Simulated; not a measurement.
# SiPH2SCl at 2 levels of theory: results, times and hardware

SiPH2SCl has 6 atoms, and is taken here with a charge of +1 and with spin multiplicity 2. A run at the r²SCAN0-D4/6-31G* level (76 basis functions) needed 9.0 s, on 2 threads of an Arm Neoverse V2. Every run below took under ten seconds.

Neighbour distances include: Si–Cl 2.04 Å, P–S 2.20 Å, Si–S 2.08 Å, Si–P 2.20 Å. Single points with forces, run with an electronic-structure code. Settings: unrestricted. Each run used 2 threads of an Arm Neoverse V2.

| Method | Basis | Energy (hartree) | Wall time |
| --- | --- | --- | --- |
| SVWN5 | def2-mTZVP (94 functions) | −1484.93352 | 2.1 s |
| r²SCAN0-D4 | 6-31G* (76 functions) | −1489.97057 | 9.0 s |

No ratio is drawn from the two times, since the runs differ in settings.

The r²SCAN0-D4/6-31G* run was launched with `dft run in.yaml --threads 2 --pin off --events-out ev --progress --plain --max-ram 4352MiB`.

Times are wall-clock times, each measured once on a host shared with other jobs, which makes it rough. The times of the program are those of a development build of December 2026. Unless noted, its times include a search for a lower state from other starts. Results belong to these settings; their convergence is not shown here.
